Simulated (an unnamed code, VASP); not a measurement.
# What PBE and r²SCAN cost for LiScSe2

The system is a crystal of composition LiScSe2. A run at the r²SCAN level (8 atoms, 6×6×2 k mesh) took 18 s in the unnamed code, on 2 threads of an Arm Neoverse V1.

Cell: 8 atoms, space group P4/nmm, edges of 3.864, 3.864 and 11.260 Å, angles of 90°, 21.01 Å³ per atom. Single points with forces, stress and bands on a path, computed with the unnamed code. Settings: a 6×6×2 k mesh; no spin polarisation. Hardware for each run: 2 threads of an Arm Neoverse V1.

| Method | Basis | Gap (eV) | Pressure (GPa) | Largest force (eV/Å) | Wall time |
| --- | --- | --- | --- | --- | --- |
| PBE | PAW, 420 eV | none | 0.5 | 0.191 | 7.9 s |
| r²SCAN | PAW, 500 eV | 0.04 | 0.0 | 0.005 | 18 s |

No ratio is drawn from the two times, since the runs differ in settings.

Starting cell: 8 atoms, space group P4/nmm, edges of 3.814, 3.814 and 11.112 Å, angles of 90°, 20.20 Å³ per atom. Relaxation of cell and atoms, run with VASP 6.6.1. Settings: plane waves to 830 eV with PAW (Li_sv, Sc_sv, Se); a 6×6×2 k mesh; no spin polarisation; r²SCAN+rVV10. Result: relaxed volume 20.71 Å³/atom, no gap.

The r²SCAN run was launched with `dft run input.yaml --threads 2 --pin off --max-ram 3686MiB --backend cpu --events-out ev --progress --plain --runs-dir out`.

Times are wall-clock times, each measured once on a shared host, where other jobs can slow it. The unnamed code was a development build of December 2026, and later builds may differ in speed. Gaps are read on the k mesh, which can miss the band edges. The results hold for the settings shown, and need not be converged.
